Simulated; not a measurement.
# Mg4S at 2 levels of theory: results, times and hardware

The system is a crystal of composition Mg4S. A run at the r²SCAN level (5 atoms, 12×12×4 k mesh) needed 47 s, on 1 thread of an AMD EPYC (Zen 3). Every run below took under five minutes.

Cell: 5 atoms, space group P-3m1, edges of 3.500, 3.500 and 10.604 Å, angles of 90°, 90° and 120°, 22.50 Å³ per atom. Single points with forces and stress, run with an electronic-structure code. Settings: a 12×12×4 k mesh; no spin polarisation. Hardware for each run: 1 thread of an AMD EPYC (Zen 3).
- PBE (plane waves to 420 eV with PAW; also bands on a path, DOS, Bader charges, populations and fields on a grid): 2.7 min; no gap, pressure 0.0 GPa, largest force 0.004 eV/Å
- r²SCAN (plane waves to 500 eV with PAW): 47 s; no gap, pressure −0.8 GPa, largest force 0.125 eV/Å

No cost ratio is given, since the runs differ in settings.

The r²SCAN run was launched with `dft run input.yaml --threads 1 --pin off --max-ram 2560MiB --backend cpu --events-out ev --progress --plain --runs-dir out`.

Times are wall-clock times, each measured once on a shared host, where other jobs can slow it. The program was a development build of December 2026, and later builds may differ in speed. Results belong to these settings; their convergence is not shown here.
